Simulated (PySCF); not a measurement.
# The cost of calculations on RaH2S2

RaH2S2 has 5 atoms, and is taken here as neutral and with spin multiplicity 1. A run at the ωB97X level (86 basis functions) took 6.0 s in PySCF, on 2 threads of an Intel Xeon Platinum 8259CL (Cascade Lake), building on an earlier run. Every run below took under ten seconds.

Neighbour distances: Ra–S 2.95 Å, S–H 1.36 Å. Single points with forces, run with PySCF 2.14.0. Settings: Ra CRENBL with ECP78, S def2-SVP, H def2-SVP (86 functions); density fitting; started from an earlier run. Hardware for each run: 2 threads of an Intel Xeon Platinum 8259CL (Cascade Lake).

| Method | Energy (hartree) | HOMO–LUMO gap (eV) | Dipole (D) | Wall time |
| --- | --- | --- | --- | --- |
| BLYP | −821.46086 | 2.17 | 6.83 | 5.1 s |
| r²SCAN | −821.47544 | 3.05 | 7.44 | 7.1 s |
| HF | −819.82079 | 7.88 | 8.73 | 2.7 s |
| ωB97X | −821.50478 | 7.62 | 8.21 | 6.0 s |

No ratio to BLYP is drawn for r²SCAN or ωB97X, because of a start from an earlier run.

The ωB97X run was launched with `OMP_NUM_THREADS=2 python run.py`.

Each time is the wall time of a single run on a shared host, where other jobs can slow it. The results hold for the settings shown, and need not be converged.
